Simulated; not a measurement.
# How long does CCSDT(Q) take for CGeN?

CGeN has 3 atoms, and is taken here as neutral and with spin multiplicity 4, which need not be its ground state. A run at the CCSDT(Q)/cc-pVDZ level (55 basis functions) finished in 1.8 min, on 1 thread of an Arm Neoverse N1. Every run below took under five minutes.

Neighbour distances: Ge–N 1.68 Å, Ge–C 1.81 Å. Single points, run with an electronic-structure code.

| Method | Basis | Energy (hartree) | Correlation energy (hartree) | Dipole (D) | Wall time | Hardware | Notes |
| --- | --- | --- | --- | --- | --- | --- | --- |
| BLYP | cc-pVDZ (55 functions) | −2169.57385 | – | – | 8.0 s | 1 thread, Arm Neoverse N1 | unrestricted |
| PBE | cc-pVDZ (55 functions) | −2169.10680 | – | – | 8.0 s | 1 thread, Arm Neoverse N1 | unrestricted |
| r²SCAN | cc-pVDZ (55 functions) | −2169.46998 | – | 1.67 | 18 s | 1 thread, Arm Neoverse N1 | unrestricted; also forces |
| HF | cc-pVDZ (55 functions) | −2167.40336 | – | – | 8.5 s | 1 thread, Arm Neoverse N1 | unrestricted |
| B3LYP | cc-pVDZ (55 functions) | −2169.56062 | – | – | 11 s | 1 thread, Arm Neoverse N1 | unrestricted |
| PBE0 | cc-pVDZ (55 functions) | −2169.14340 | – | 1.74 | 6.0 s | 1 thread, Arm Neoverse N1 | unrestricted; also forces |
| r²SCANh | cc-pVDZ (55 functions) | −2169.45189 | – | – | 9.0 s | 1 thread, Arm Neoverse N1 | unrestricted |
| B2PLYP | cc-pVDZ (55 functions) | −2169.01158 | – | – | 18 s | 1 thread, Arm Neoverse N1 | 16 frozen orbitals; unrestricted |
| MP2 | cc-pVDZ (55 functions) | −2167.66119 | −0.30169 | – | 15 s | 1 thread, Arm Neoverse N1 | 16 frozen orbitals; restricted open-shell |
| RPA@PBE | cc-pVDZ (55 functions) | −2167.86805 | −0.56505 | – | 16 s | 1 thread, Arm Neoverse N1 | 16 frozen orbitals; unrestricted |
| CCSD | cc-pVDZ (55 functions) | −2167.71527 | −0.31191 | – | 35 s | 1 thread, Arm Neoverse N1 | 16 frozen orbitals; unrestricted |
| CCSD(T) | cc-pVDZ (55 functions) | −2167.73420 | −0.33084 | – | 42 s | 1 thread, Arm Neoverse N1 | 16 frozen orbitals; unrestricted; also forces |
| CCSD(T) | cc-pVTZ (103 functions) | −2167.90001 | −0.46267 | – | 52 s | 1 × NVIDIA H100 + 2 threads, AMD EPYC 7R13 (Zen 3) | 16 frozen orbitals; restricted open-shell; also forces |
| CCSDT(Q) | cc-pVDZ (55 functions) | −2167.74252 | −0.33914 | – | 1.8 min | 1 thread, Arm Neoverse N1 | 16 frozen orbitals; unrestricted |

No ratio to PBE/cc-pVDZ is drawn for the higher levels, because of different hardware or settings or searches for a lower state. ⟨S²⟩ of the unrestricted determinant reaches 4.80, against 3.75 for a pure spin state. CCSDT(Q)/cc-pVDZ lies 8.32 millihartree below CCSD(T)/cc-pVDZ. The T1 diagnostic reaches 0.097, so coupled cluster is less dependable here than usual.

The CCSDT(Q)/cc-pVDZ run was launched with `dft run in.yaml --threads 1 --pin off --events-out ev --progress --plain --max-ram 2393MiB`.

Each time is the wall time of a single run on a host shared with other jobs, which makes it rough. Other jobs may have used the GPU too. The times of the program are those of a development build of December 2026. Unless noted, its times include a search for a lower state from other starts. The results hold for the settings shown, and need not be converged.
